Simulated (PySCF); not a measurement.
# Timings for C5H9NSi: KT3 and PBE0

C5H9NSi (SMILES C[SiH2]n1cccc1) has 16 atoms, and is taken here as neutral and with spin multiplicity 1. An NMR calculation at the PBE0/pcSseg-1 level (171 basis functions) finished in 19 s in PySCF, on 1 thread of an AMD EPYC 7B13 (Zen 3). Every run below took under a minute.

Neighbour distances include: Si–N 1.78 Å, Si–C 1.87 Å, C–N 1.38 Å, C–C 1.37 to 1.42 Å. NMR calculations, run with PySCF 2.14.0 (with in-house routines). Settings: pcSseg-1 (171 functions); density fitting. Each run used 1 thread of an AMD EPYC 7B13 (Zen 3).

| Method | Mean C shielding (ppm) | Mean H shielding (ppm) | HOMO–LUMO gap (eV) | Wall time | Notes |
| --- | --- | --- | --- | --- | --- |
| KT3 | 93.7 | 27.20 | 4.87 | 29 s |  |
| PBE0 | 87.0 | 26.93 | 6.90 | 19 s | continuum solvent, chloroform; also field gradients |

No cost ratio is given, since the runs differ in settings.

Each time is the wall time of a single run on a host shared with other jobs, which makes it rough. The results hold for the settings shown, and need not be converged.
